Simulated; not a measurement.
# How long does CCSD(T) take for C2H5BFN?

C2H5BFN has 10 atoms, and is taken here as neutral and with spin multiplicity 1. A run at the CCSD(T)/def2-SVP level (95 basis functions) needed 13 s, on 1 thread of an Arm Neoverse V1. Every run below took under a minute.

Neighbour distances include: B–F 1.31 Å, C–N 1.34 to 1.35 Å, B–N 1.48 Å, C–H 1.09 Å. Single points, computed with an electronic-structure code. Settings: def2-SVP (95 functions). Each one ran with 1 thread of an Arm Neoverse V1.

| Method | Energy (hartree) | Correlation energy (hartree) | Wall time | Notes |
| --- | --- | --- | --- | --- |
| PBE | −258.15628 | – | 2.8 s |  |
| SVWN5 | −256.37555 | – | 1.5 s |  |
| r²SCAN | −258.31995 | – | 4.5 s |  |
| HF | −256.98774 | – | 0.62 s |  |
| B3LYP | −258.46754 | – | 2.6 s |  |
| PBE0-D4 | −258.17362 | – | 2.5 s |  |
| ωB97M-V | −258.34957 | – | 11 s |  |
| MP2 | −257.71369 | −0.72594 | 2.2 s | 5 frozen orbitals |
| CCSD(T) | −257.77630 | −0.78856 | 13 s | 5 frozen orbitals |

With matching settings and hardware, ωB97M-V took about 2.3 times as long as r²SCAN, and MP2 about 0.49 times. A ratio under one can come from fewer iterations or a quieter host. No ratio to r²SCAN is drawn for CCSD(T), since the runs differ in settings. MP2 gives 92 % of the correlation energy of CCSD(T).

The CCSD(T) run was launched with `dft run molecule.yaml --threads 1 --pin off --max-ram 3480MiB --events-out events.jsonl --progress --plain --runs-dir runs`.

Each time is the wall time of a single run on a host shared with other jobs, which makes it rough. The program was a development build of December 2026, and later builds may differ in speed. Unless noted, its times include a search for a lower state from other starts. Results belong to these settings; their convergence is not shown here.
